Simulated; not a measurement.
# What LDA and CCSD(T) cost for CH2BFOS

CH2BFOS (SMILES OC1(F)BS1) has 7 atoms, and is taken here as neutral and with spin multiplicity 1. A run at the CCSD(T)/def2-TZVPP level (194 basis functions) needed 81 s, on 2 threads of an Arm Neoverse V1.

Neighbour distances include: C–S 1.91 Å, B–S 1.74 Å, C–F 1.36 Å, C–O 1.34 Å. Single points, computed with an electronic-structure code. Each one ran with 2 threads of an Arm Neoverse V1.

| Method | Basis | Energy (hartree) | Correlation energy (hartree) | HOMO–LUMO gap (eV) | Dipole (D) | Wall time | Notes |
| --- | --- | --- | --- | --- | --- | --- | --- |
| LDA | def2-TZVPP (194 functions) | −634.35785 | – | 3.80 | – | 1.4 s |  |
| BLYP-D4 | def2-TZVPP (194 functions) | −637.48367 | – | 3.93 | – | 2.4 s |  |
| B97M-V | def2-TZVPP (194 functions) | −637.36791 | – | 4.52 | – | 10 s |  |
| r²SCAN-D4 | def2-TZVPP (194 functions) | −637.37603 | – | 4.40 | 0.97 | 5.5 s | also forces |
| BHLYP-D4 | def2-TZVPP (194 functions) | −637.40272 | – | 8.31 | – | 3.2 s |  |
| HSE06-D4 | def2-TZVPP (194 functions) | −637.10865 | – | 5.32 | – | 3.5 s |  |
| PBE0-D4 | def2-TZVPP (194 functions) | −637.12711 | – | 6.10 | – | 2.9 s |  |
| PBE-QIDH | def2-TZVPP (194 functions) | −636.99900 | – | – | – | 6.0 s | 9 frozen orbitals |
| MP2 | def2-QZVPP (358 functions) | −636.64402 | −0.99019 | – | – | 19 s | 9 frozen orbitals |
| RPA@PBE | def2-TZVPP (194 functions) | −637.00127 | −1.43029 | – | – | 5.5 s | 9 frozen orbitals |
| CCSD(T) | def2-TZVPP (194 functions) | −636.60926 | −0.97673 | – | – | 81 s | 9 frozen orbitals |

With matching settings and hardware, PBE-QIDH/def2-TZVPP took about 4.3 times as long as LDA/def2-TZVPP, RPA@PBE/def2-TZVPP about 3.9 times and CCSD(T)/def2-TZVPP about 58 times. No ratio to LDA/def2-TZVPP is drawn for r²SCAN-D4/def2-TZVPP or MP2/def2-QZVPP, since the runs differ in settings.

The CCSD(T)/def2-TZVPP run was launched with `dft run in.yaml --threads 2 --pin off --events-out ev --progress --plain --max-ram 4352MiB`.

Times are wall-clock times, each measured once on a host shared with other jobs, which makes it rough. The program was a development build of December 2026, and later builds may differ in speed. Unless noted, its times include a search for a lower state from other starts. The results hold for the settings shown, and need not be converged.
